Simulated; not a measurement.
# How long does PBE0 take for AsS3?

AsS3 has 4 atoms, and is taken here with a charge of +1 and with spin multiplicity 3, which need not be its ground state. A run at the PBE0-D4/def2-TZVP level (159 basis functions) finished in 7.0 s, on 4 threads of an Arm Neoverse V1. Every run below took under ten seconds.

Neighbour distances: As–S 2.03 to 2.57 Å, S–S 2.01 Å. Single points, computed with an electronic-structure code. Settings: def2-TZVP (159 functions); unrestricted; no search from other starts. Hardware for each run: 4 threads of an Arm Neoverse V1.
- PBE-D4 (started from an earlier run): 2.4 s; energy −3429.37448 hartree
- r²SCAN-D4 (started from an earlier run): 6.5 s; energy −3430.10700 hartree
- PBE0-D4: 7.0 s; energy −3429.50663 hartree

No ratio to PBE-D4 is drawn for r²SCAN-D4 or PBE0-D4, because of different settings or a start from an earlier run.

The PBE0-D4 run was launched with `dft run in.yaml --threads 4 --pin off --events-out ev --progress --plain --max-ram 3916MiB`.

Each time is the wall time of a single run on a host shared with other jobs, which makes it rough. The times of the program are those of a development build of December 2026. The results hold for the settings shown, and need not be converged.
